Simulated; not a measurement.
How long does CCSD(T) take for C4H5NO2?

C4H5NO2 (SMILES Nc1occc1O) has 12 atoms, and is taken here as neutral and with spin multiplicity 1. A run at the CCSD(T)/def2-SVP level (123 basis functions) finished in 17 s, on 2 threads of an Intel Xeon Platinum 8488C (Sapphire Rapids).

Neighbour distances include: C–O 1.35 to 1.37 Å, C–N 1.39 Å, C–C 1.36 to 1.44 Å, O–H 0.97 Å. Single points, run with an electronic-structure code. Each one ran with 2 threads of an Intel Xeon Platinum 8488C (Sapphire Rapids).

Method   Basis                       Energy (hartree)  Correlation energy (hartree)  Wall time  Notes
MP2      def2-TZVPP (287 functions)  −359.96362        −1.30834                      8.7 s      7 frozen orbitals
CCSD(T)  def2-SVP (123 functions)    −359.36113        −1.12467                      17 s       7 frozen orbitals

No ratio is drawn from the two times, since the runs differ in settings.

Another geometry was used too. Neighbour distances include: C–O 1.35 to 1.37 Å, C–N 1.39 Å, C–C 1.36 to 1.42 Å, O–H 0.96 Å. Single point, computed with an electronic-structure code. Settings: def2-SVP (123 functions); no search from other starts. r²SCAN-D4 took 1.6 s on 2 threads of an Intel Xeon Platinum 8488C (Sapphire Rapids). Result: energy −360.13428 hartree, HOMO–LUMO gap 4.24 eV.

The CCSD(T)/def2-SVP run was launched with:
    dft run input.yaml --threads 2 --pin off --max-ram 5220MiB --events-out events.jsonl --progress --plain --runs-dir runs

Each time is the wall time of a single run on a shared host, where other jobs can slow it. The times of the program are those of a development build of December 2026. Unless noted, its times include a search for a lower state from other starts. Results belong to these settings; their convergence is not shown here.
